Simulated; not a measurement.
# How long does r²SCAN take for C2H2SiSn?

C2H2SiSn (SMILES C1=[CH][Sn]#[Si]1) has 6 atoms, and is taken here as neutral and with spin multiplicity 3, which need not be its ground state. A run at the r²SCAN-D4/def2-SVP level (82 basis functions) finished in 3.3 s, on 2 threads of an Arm Neoverse V1. Every run below took under ten seconds.

Neighbour distances include: Sn–Si 2.56 Å, Sn–C 2.26 Å, Si–C 1.91 Å, C–C 1.34 Å. Single points, run with an electronic-structure code. Settings: unrestricted. Each one ran with 2 threads of an Arm Neoverse V1.
- r²SCAN-D4 (def2-SVP, 82 functions; no search from other starts; core potential): 3.3 s; energy −580.94836 hartree
- HF (STO-3G, 48 functions): 5.1 s; energy −6324.72105 hartree

No ratio is drawn from the two times, since the runs differ in settings. ⟨S²⟩ of the unrestricted determinant reaches 2.40, against 2.00 for a pure spin state.

The r²SCAN-D4/def2-SVP run was launched with `dft run input.yaml --threads 2 --pin off --max-ram 4350MiB --events-out events.jsonl --progress --plain --runs-dir runs`.

Times are wall-clock times, each measured once on a shared host, where other jobs can slow it. The times of the program are those of a development build of December 2026. Unless noted, its times include a search for a lower state from other starts. Results belong to these settings; their convergence is not shown here.
